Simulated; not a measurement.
# CH3BLi2 at 2 levels of theory: results, times and hardware

CH3BLi2 has 7 atoms, and is taken here as neutral and with spin multiplicity 1. A run at the CCSD(T)/def2-TZVPP level (142 basis functions) finished in 11 s, on 2 threads of an Arm Neoverse V2. Every run below took under a minute.

Neighbour distances include: B–C 1.47 Å, Li–C 1.89 to 1.90 Å, Li–B 2.16 Å, Li–Li 3.19 Å. Single points, computed with an electronic-structure code. Hardware for each run: 2 threads of an Arm Neoverse V2.
- PBE0 (def2-TZVPD, 135 functions; also forces): 1.9 s; energy −79.66363 hartree, HOMO–LUMO gap 3.61 eV, dipole 5.94 D
- CCSD(T) (def2-TZVPP, 142 functions; 2 frozen orbitals): 11 s; energy −79.59999 hartree, correlation energy −0.42634 hartree

No ratio is drawn from the two times, since the runs differ in settings.

The CCSD(T)/def2-TZVPP run was launched with `dft run input.yaml --threads 2 --pin off --max-ram 4350MiB --events-out events.jsonl --progress --plain --runs-dir runs`.

Each time is the wall time of a single run on a host shared with other jobs, which makes it rough. The program was a development build of December 2026, and later builds may differ in speed. Unless noted, its times include a search for a lower state from other starts. Results belong to these settings; their convergence is not shown here.
